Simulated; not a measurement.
# C3H6OSSi at 8 levels of theory: results, times and hardware

C3H6OSSi (SMILES C=C([SiH3])OC=S) has 12 atoms, and is taken here as neutral and with spin multiplicity 1. A run at the CCSD(T)/def2-TZVPP level (292 basis functions) needed 6.6 min, on 4 threads of an Arm Neoverse V1. Every run below took under ten minutes.

Neighbour distances include: C–S 1.61 Å, Si–C 1.88 Å, C–O 1.34 to 1.39 Å, C–C 1.33 Å. Single points, computed with an electronic-structure code. Hardware for each run: 4 threads of an Arm Neoverse V1.

| Method | Basis | Energy (hartree) | Correlation energy (hartree) | HOMO–LUMO gap (eV) | Dipole (D) | Wall time | Notes |
| --- | --- | --- | --- | --- | --- | --- | --- |
| PBE-D4 | def2-TZVPP (292 functions) | −880.33290 | – | 2.77 | 3.34 | 3.8 s | also forces |
| r²SCAN-D4 | def2-TZVPP (292 functions) | −880.71773 | – | 3.13 | 3.50 | 7.5 s | also forces |
| PBE0-D4 | def2-TZVPP (292 functions) | −880.39733 | – | 4.91 | – | 4.9 s |  |
| ωB97M-V | def2-TZVPP (292 functions) | −880.75613 | – | 9.27 | 3.43 | 18 s | also forces |
| ωB97X-V | def2-TZVPP (292 functions) | −880.70714 | – | 9.48 | – | 12 s |  |
| B2PLYP | def2-TZVPP (292 functions) | −880.47483 | – | – | – | 10 s | 14 frozen orbitals |
| MP2 | def2-QZVPP (548 functions) | −879.56940 | −1.07827 | – | – | 45 s | 14 frozen orbitals |
| CCSD(T) | def2-TZVPP (292 functions) | −879.56849 | −1.10618 | – | – | 6.6 min | 14 frozen orbitals |

On like hardware and at like settings, r²SCAN-D4/def2-TZVPP took about 2.0 times as long as PBE-D4/def2-TZVPP, and ωB97M-V/def2-TZVPP about 4.7 times. No ratio to PBE-D4/def2-TZVPP is drawn for the other higher levels, since the runs differ in settings.

The CCSD(T)/def2-TZVPP run was launched with `dft run in.yaml --threads 4 --pin off --events-out ev --progress --plain --max-ram 10444MiB`.

Each time is the wall time of a single run on a host shared with other jobs, which makes it rough. The program was a development build of December 2026, and later builds may differ in speed. Unless noted, its times include a search for a lower state from other starts. The results hold for the settings shown, and need not be converged.
